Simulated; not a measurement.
# C3H10O4Ti: results and run times by method

C3H10O4Ti (SMILES C[O][Ti]([OH])([O]C)[O]C) has 18 atoms, and is taken here as neutral and with spin multiplicity 1. A run at the CCSD(T)/def2-TZVPP level (421 basis functions) took 45 s, on one NVIDIA H100 GPU and 5 threads of an AMD EPYC 7R13 (Zen 3). Every run below took under a minute.

Neighbour distances: Ti–O 1.79 to 1.81 Å, C–O 1.39 Å, O–H 0.96 Å, C–H 1.10 Å. Single points, computed with an electronic-structure code. Each run used one NVIDIA H100 GPU and 5 threads of an AMD EPYC 7R13 (Zen 3).

| Method | Basis | Energy (hartree) | Correlation energy (hartree) | HOMO–LUMO gap (eV) | Dipole (D) | Wall time | Notes |
| --- | --- | --- | --- | --- | --- | --- | --- |
| LDA | def2-TZVPP (421 functions) | −1265.78766 | – | 4.38 | – | 11 s |  |
| BLYP-D4 | def2-TZVPP (421 functions) | −1271.04382 | – | 4.45 | – | 13 s |  |
| B97M-V | def2-TZVPP (421 functions) | −1270.77714 | – | 4.96 | – | 14 s |  |
| r²SCAN-D4 | def2-TZVPP (421 functions) | −1270.84395 | – | 4.87 | 0.89 | 16 s | also forces |
| CAM-B3LYP-D4 | def2-TZVPP (421 functions) | −1270.95872 | – | 9.49 | – | 11 s |  |
| HSE06-D4 | def2-TZVPP (421 functions) | −1270.38260 | – | 6.17 | – | 17 s |  |
| PBE0-D4 | def2-TZVPP (421 functions) | −1270.41225 | – | 6.95 | – | 14 s |  |
| PBE-QIDH | def2-TZVPP (421 functions) | −1270.22817 | – | – | – | 17 s | 12 frozen orbitals |
| MP2 | def2-QZVPP (792 functions) | −1269.73720 | −2.06102 | – | – | 17 s | 12 frozen orbitals |
| RPA@PBE | def2-TZVPP (421 functions) | −1270.50380 | −3.02133 | – | – | 21 s | 12 frozen orbitals |
| CCSD(T) | def2-TZVPP (421 functions) | −1269.67863 | −2.03754 | – | – | 45 s | 12 frozen orbitals |

No ratio to LDA/def2-TZVPP is drawn for the higher levels, because of different settings or a GPU on a shared host.

The CCSD(T)/def2-TZVPP run was launched with `dft run in.yaml --threads 5 --pin off --events-out ev --progress --plain --max-ram 66560MiB --backend cuda --devices 0, --max-vram 37GiB`.

Each time is the wall time of a single run on a host shared with other jobs, which makes it rough. Other jobs may have used the GPU too. The program was a development build of December 2026, and later builds may differ in speed. Unless noted, its times include a search for a lower state from other starts. Results belong to these settings; their convergence is not shown here.
